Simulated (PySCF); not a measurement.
# Timings for RaH14O7: PBE, ωB97X and more

RaH14O7 has 22 atoms, and is taken here with a charge of +2 and with spin multiplicity 1. A run at the ωB97X level (208 basis functions) finished in 22 s in PySCF, on 4 threads of an Intel Xeon Platinum 8488C (Sapphire Rapids), building on an earlier run.

Neighbour distances: Ra–O 2.89 to 2.93 Å, O–H 0.97 Å. Single points with forces, computed with PySCF 2.14.0. Settings: Ra CRENBL with ECP78, O def2-SVP, H def2-SVP (208 functions); density fitting; started from an earlier run. Hardware for each run: 4 threads of an Intel Xeon Platinum 8488C (Sapphire Rapids).

| Method | Energy (hartree) | HOMO–LUMO gap (eV) | Wall time |
| --- | --- | --- | --- |
| BP86 | −558.42746 | 6.30 | 18 s |
| PBE | −557.80551 | 5.93 | 17 s |
| TPSS | −558.40667 | 6.32 | 27 s |
| ωB97X | −558.25571 | 13.22 | 22 s |

No ratio to PBE is drawn for TPSS or ωB97X, because of a start from an earlier run.

The ωB97X run was launched with `OMP_NUM_THREADS=4 python run.py`.

Each time is the wall time of a single run on a shared host, where other jobs can slow it. The results hold for the settings shown, and need not be converged.
